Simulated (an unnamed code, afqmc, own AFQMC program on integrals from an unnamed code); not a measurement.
# GaAl at 16 levels of theory: results, times and hardware

GaAl has 2 atoms, and is taken here as neutral and with spin multiplicity 1. A run at the full CI/cc-pVTZ level (77 basis functions) finished in 47 s in the unnamed code, on one NVIDIA H100 GPU and 2 threads of an AMD EPYC 7R13 (Zen 3).

No bond of normal length joins Al and Ga, which come within 4.25 Å. The geometry need not be a minimum. Single points, computed with the unnamed code.

| Method | Basis | Energy (hartree) | Correlation energy (hartree) | Wall time | Hardware | Notes |
| --- | --- | --- | --- | --- | --- | --- |
| BLYP | cc-pVDZ (45 functions) | −2167.24525 | – | 13 s | 1 thread, Arm Neoverse V2 | unrestricted |
| PBE | cc-pVDZ (45 functions) | −2166.72926 | – | 13 s | 1 thread, Arm Neoverse V2 | unrestricted |
| r²SCAN | cc-pVDZ (45 functions) | −2167.10166 | – | 33 s | 1 thread, Arm Neoverse V2 | unrestricted |
| HF | cc-pVDZ (45 functions) | −2165.06864 | – | 4.1 s | 1 thread, Arm Neoverse V2 | unrestricted |
| B3LYP | cc-pVDZ (45 functions) | −2167.22830 | – | 25 s | 1 thread, Arm Neoverse V2 | unrestricted |
| PBE0 | cc-pVDZ (45 functions) | −2166.78183 | – | 19 s | 1 thread, Arm Neoverse V2 | unrestricted |
| ωB97M-V | cc-pVDZ (45 functions) | −2167.03113 | – | 31 s | 1 thread, Arm Neoverse V2 | unrestricted |
| B2PLYP | cc-pVDZ (45 functions) | −2166.61644 | – | 11 s | 1 thread, Arm Neoverse V2 | 19 frozen orbitals; unrestricted |
| MP2 | cc-pVDZ (45 functions) | −2165.13003 | −0.06139 | 8.0 s | 1 thread, Arm Neoverse V2 | 19 frozen orbitals; unrestricted |
| RPA@PBE | cc-pVDZ (45 functions) | −2165.22176 | −0.19986 | 19 s | 1 thread, Arm Neoverse V2 | 19 frozen orbitals; unrestricted |
| MRCISD+Q(2,2) | cc-pVDZ (45 functions) | −2165.17283 | – | 5.5 s | 1 thread, Arm Neoverse V2 | frozen core |
| CCSD(T) | def2-SVP (50 functions) | −2164.85712 | −0.09055 | 11 s | 1 thread, Arm Neoverse V2 | 19 frozen orbitals; unrestricted; also forces |
| CCSDT(Q) | cc-pVDZ (45 functions) | −2165.17016 | −0.13217 | 4.5 s | 1 thread, Arm Neoverse V2 | 19 frozen orbitals |
| CCSDTQ | cc-pVDZ (45 functions) | −2165.17033 | −0.13233 | 12 s | 1 thread, Arm Neoverse V2 | 19 frozen orbitals |
| full CI | cc-pVDZ (45 functions) | −2165.17037 | – | 14 s | 1 thread, Arm Neoverse V2 | 19 frozen orbitals |
| full CI | cc-pVTZ (77 functions) | −2165.25573 | – | 47 s | 1 × NVIDIA H100 + 2 threads, AMD EPYC 7R13 (Zen 3) | 19 frozen orbitals |

With matching settings and hardware, CCSDTQ/cc-pVDZ took about 2.2 times as long as MRCISD+Q(2,2)/cc-pVDZ, and full CI/cc-pVDZ about 2.5 times. No ratio to MRCISD+Q(2,2)/cc-pVDZ is drawn for CCSD(T)/def2-SVP or full CI/cc-pVTZ, since the runs differ in hardware or settings. ⟨S²⟩ of the unrestricted determinant reaches 1.02, against 0.00 for a pure spin state.

Another geometry was used too. Neighbour distances: Ga–Al 3.02 Å. The geometry need not be a minimum. Single points, computed with afqmc (an in-house AFQMC program). Settings: 6 correlated electrons; integrals made beforehand.

| Method | Basis | Energy (hartree) | Hardware | Notes |
| --- | --- | --- | --- | --- |
| AFQMC/HF | cc-pVDZ (45 functions) | −2165.18780 | 1 × NVIDIA H100 + 2 threads, AMD EPYC 7R13 (Zen 3) | phaseless, with the HF trial state; statistical error 0.75 millihartree |
| AFQMC/HF | cc-pVTZ (77 functions) | −2165.28200 | 1 thread, Intel Xeon Platinum 8488C (Sapphire Rapids) | phaseless, with the HF trial state; statistical error 1.72 millihartree |

The full CI/cc-pVTZ run was launched with `dft run in.yaml --threads 2 --pin off --events-out ev --progress --plain --max-ram 49920MiB --backend cuda --devices 0, --max-vram 37GiB`.

Times are wall-clock times, each measured once on a host shared with other jobs, which makes it rough. Other jobs may have used the GPU too. The times of the unnamed code are those of a development build of December 2026. Unless noted, its times include a search for a lower state from other starts. The results hold for the settings shown, and need not be converged.
